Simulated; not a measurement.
GaSiH2BrClF at 2 levels of theory: results, times and hardware

GaSiH2BrClF (SMILES [F][Ga]([Cl])[SiH2]Br) has 7 atoms, and is taken here as neutral and with spin multiplicity 1. A run at the r²SCAN-D4/def2-SVP level (124 basis functions) finished in 1.4 s, on 2 threads of an Intel Xeon 6975P-C (Granite Rapids).

Neighbour distances include: Si–Br 2.22 Å, Ga–Cl 2.10 Å, Ga–Si 2.40 Å, Ga–F 1.79 Å. Single points, computed with an electronic-structure code. Each one ran with 2 threads of an Intel Xeon 6975P-C (Granite Rapids).

Method     Basis                     Energy (hartree)  HOMO–LUMO gap (eV)  Wall time  Notes
r²SCAN-D4  def2-SVP (124 functions)  −5348.91385       4.66                1.4 s      no search from other starts
HF         STO-3G (61 functions)     −5285.06699       –                   0.38 s

No ratio is drawn from the two times, since the runs differ in settings.

The r²SCAN-D4/def2-SVP run was launched with:
    dft run input.yaml --threads 2 --pin off --max-ram 4350MiB --events-out events.jsonl --progress --plain --runs-dir runs

Each time is the wall time of a single run on a host shared with other jobs, which makes it rough. The program was a development build of December 2026, and later builds may differ in speed. Unless noted, its times include a search for a lower state from other starts. Results belong to these settings; their convergence is not shown here.
